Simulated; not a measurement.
# What PBE and r²SCAN cost for Zr4Se5O3

The system is a crystal of composition Zr4Se5O3. A relaxation of cell and atoms at the r²SCAN level (12 atoms, 6×6×6 k mesh) took 12 min, on 2 threads of an Arm Neoverse V1.

Starting cell: 12 atoms, space group P-42m, edges of 6.024 Å, angles of 90°, 18.21 Å³ per atom. Relaxation of cell and atoms, run with an electronic-structure code. Further output: fields on a grid. Settings: plane waves to 500 eV with PAW; a 6×6×6 k mesh; no spin polarisation. r²SCAN took 12 min on 2 threads of an Arm Neoverse V1. Result: relaxed volume 18.39 Å³/atom, no gap.

Starting cell: 12 atoms, space group P-42m, edges of 6.042 Å, angles of 90°, 18.38 Å³ per atom. Relaxation of cell and atoms, computed with an electronic-structure code. Settings: plane waves to 420 eV with PAW; a 6×6×6 k mesh; no spin polarisation. PBE took 5.0 min on 2 threads of an Arm Neoverse V2. Result: relaxed volume 18.54 Å³/atom, no gap.

The r²SCAN run was launched with `dft run input.yaml --threads 2 --pin off --max-ram 5120MiB --backend cpu --events-out ev --progress --plain --runs-dir out`.

Times are wall-clock times, each measured once on a host shared with other jobs, which makes it rough. The program was a development build of December 2026, and later builds may differ in speed. Results belong to these settings; their convergence is not shown here.
